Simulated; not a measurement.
# La4 at 8 levels of theory: results, times and hardware

La4 has 4 atoms, and is taken here as neutral and with spin multiplicity 3, which need not be its ground state. A run at the RPA@PBE/def2-TZVP level (160 basis functions) took 23 s, on 4 threads of an AMD EPYC 7R43 (Zen 3), building on an earlier run. Every run below took under five minutes.

Neighbour distances: La–La 3.34 to 3.58 Å. Single points, run with an electronic-structure code. Settings: def2-TZVP (160 functions); unrestricted; no search from other starts; core potential; started from an earlier run. Hardware for each run: 4 threads of an AMD EPYC 7R43 (Zen 3).

| Method | Energy (hartree) | Correlation energy (hartree) | Wall time | Notes |
| --- | --- | --- | --- | --- |
| LDA | −125.93140 | – | 16 s |  |
| PBE-D4 | −126.26775 | – | 22 s |  |
| r²SCAN-D4 | −126.22596 | – | 76 s |  |
| HF | −124.41628 | – | 13 s |  |
| B3LYP-D4 | −126.19228 | – | 44 s |  |
| HSE06-D4 | −126.15558 | – | 23 s |  |
| PBE0-D4 | −126.15465 | – | 40 s |  |
| RPA@PBE | −125.68043 | −1.37516 | 23 s | no frozen orbitals |

No ratio to PBE-D4 is drawn for the higher levels, because of a start from an earlier run. ⟨S²⟩ of the unrestricted determinant reaches 5.81, against 2.00 for a pure spin state.

The RPA@PBE run was launched with `dft run in.yaml --threads 4 --pin off --events-out ev --progress --plain --max-ram 3916MiB`.

Each time is the wall time of a single run on a host shared with other jobs, which makes it rough. The times of the program are those of a development build of December 2026. Results belong to these settings; their convergence is not shown here.
